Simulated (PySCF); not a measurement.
C3H3N4Pm: results and run times by method

C3H3N4Pm has 11 atoms, and is taken here as neutral and with spin multiplicity 1. A run at the CAM-B3LYP level (146 basis functions) finished in 28 s in PySCF, on 4 threads of an Intel Xeon at 2.5 GHz (Skylake/Cascade Lake), building on an earlier run. Every run below took under a minute.

Neighbour distances: Pm–N 2.51 Å, Pm–C 2.44 Å, C–N 1.17 Å, N–H 1.02 Å. Single points with forces, computed with PySCF 2.14.0. Settings: Pm lcecp-1-SVP with ECP50, C def2-SVP, N def2-SVP, H def2-SVP (146 functions); density fitting; 4 f electrons in the core, outside the multiplicity; started from an earlier run. Each one ran with 4 threads of an Intel Xeon at 2.5 GHz (Skylake/Cascade Lake).

Method     Energy (hartree)  HOMO–LUMO gap (eV)  Dipole (D)  Wall time
BLYP       −368.91423        4.20                2.93        23 s
CAM-B3LYP  −368.82795        9.17                2.78        28 s

No cost ratio is given, because of a start from an earlier run.

The CAM-B3LYP run was launched with:
    OMP_NUM_THREADS=4 python run.py

Times are wall-clock times, each measured once on a host shared with other jobs, which makes it rough. The results hold for the settings shown, and need not be converged.
